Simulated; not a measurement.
# Timings for HfSi: PBE, RPA@PBE and more

HfSi has 2 atoms, and is taken here as neutral and with spin multiplicity 3, which need not be its ground state. A run at the RPA@PBE/def2-TZVPP level (98 basis functions) finished in 44 s, on one NVIDIA H100 GPU and 2 threads of an AMD EPYC 7R13 (Zen 3). Every run below took under a minute.

Neighbour distances: Hf–Si 2.40 Å. Single points, computed with an electronic-structure code. Settings: unrestricted; core potential.

| Method | Basis | Energy (hartree) | Correlation energy (hartree) | Wall time | Hardware | Notes |
| --- | --- | --- | --- | --- | --- | --- |
| BLYP | def2-TZVPP (98 functions) | −337.32564 | – | 25 s | 1 × NVIDIA H100 + 2 threads, AMD EPYC 7R13 (Zen 3) |  |
| PBE | def2-TZVPP (98 functions) | −337.21294 | – | 39 s | 1 × NVIDIA H100 + 2 threads, AMD EPYC 7R13 (Zen 3) |  |
| r²SCAN | def2-QZVPP (151 functions) | −337.33149 | – | 22 s | 1 × NVIDIA H100 + 2 threads, AMD EPYC 7R13 (Zen 3) |  |
| HF | def2-TZVPP (98 functions) | −336.26091 | – | 25 s | 1 thread, AMD EPYC 7R13 (Zen 3) |  |
| B3LYP | def2-TZVPP (98 functions) | −337.36813 | – | 26 s | 1 × NVIDIA H100 + 2 threads, AMD EPYC 7R13 (Zen 3) |  |
| PBE0 | def2-QZVPP (151 functions) | −337.20546 | – | 6.5 s | 1 × NVIDIA H100 + 2 threads, AMD EPYC 7R13 (Zen 3) |  |
| ωB97M-V | def2-QZVPP (151 functions) | −337.23449 | – | 7.0 s | 1 × NVIDIA H100 + 2 threads, AMD EPYC 7R13 (Zen 3) |  |
| B2PLYP | def2-TZVPP (98 functions) | −337.03830 | – | 31 s | 1 × NVIDIA H100 + 2 threads, AMD EPYC 7R13 (Zen 3) | 9 frozen orbitals |
| RPA@PBE | def2-TZVPP (98 functions) | −336.56710 | −0.35580 | 44 s | 1 × NVIDIA H100 + 2 threads, AMD EPYC 7R13 (Zen 3) | 9 frozen orbitals |

No ratio to PBE/def2-TZVPP is drawn for the higher levels, because of different settings or searches for a lower state. ⟨S²⟩ of the unrestricted determinant reaches 3.19, against 2.00 for a pure spin state. A busy host probably lengthened several of these runs.

The RPA@PBE/def2-TZVPP run was launched with `dft run in.yaml --threads 2 --pin off --events-out ev --progress --plain --max-ram 24576MiB --backend cuda --devices 0, --max-vram 18GiB`.

Times are wall-clock times, each measured once on a shared host, where other jobs can slow it. Other jobs may have used the GPU too. The times of the program are those of a development build of December 2026. Unless noted, its times include a search for a lower state from other starts. Results belong to these settings; their convergence is not shown here.
